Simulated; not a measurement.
# The cost of calculations on BSi3NH9Cl

BSi3NH9Cl has 15 atoms, and is taken here with a charge of +1 and with spin multiplicity 2. A run at the PBE0/def2-SVPD level (211 basis functions) needed 50 s, on 2 threads of an Arm Neoverse V2.

Neighbour distances include: Si–Cl 2.07 Å, Si–Si 2.34 Å, Si–N 1.75 to 1.79 Å, B–N 1.42 Å. Single point, run with an electronic-structure code. Settings: def2-SVPD (211 functions); unrestricted. PBE0 took 50 s on 2 threads of an Arm Neoverse V2. Result: energy −1412.35209 hartree.

Another geometry was used too. Neighbour distances include: Si–Cl 2.05 Å, Si–Si 2.35 Å, Si–N 1.74 to 1.77 Å, B–N 1.41 Å. Single point, computed with an electronic-structure code. Settings: def2-TZVPP (356 functions); restricted open-shell. r²SCAN took 24 s on 4 threads of an AMD EPYC 9R45 (Zen 5). Result: energy −1413.36202 hartree.

The PBE0/def2-SVPD run was launched with `dft run input.yaml --threads 2 --pin off --max-ram 6090MiB --events-out events.jsonl --progress --plain --runs-dir runs`.

Each time is the wall time of a single run on a host shared with other jobs, which makes it rough. The program was a development build of December 2026, and later builds may differ in speed. Unless noted, its times include a search for a lower state from other starts. The results hold for the settings shown, and need not be converged.
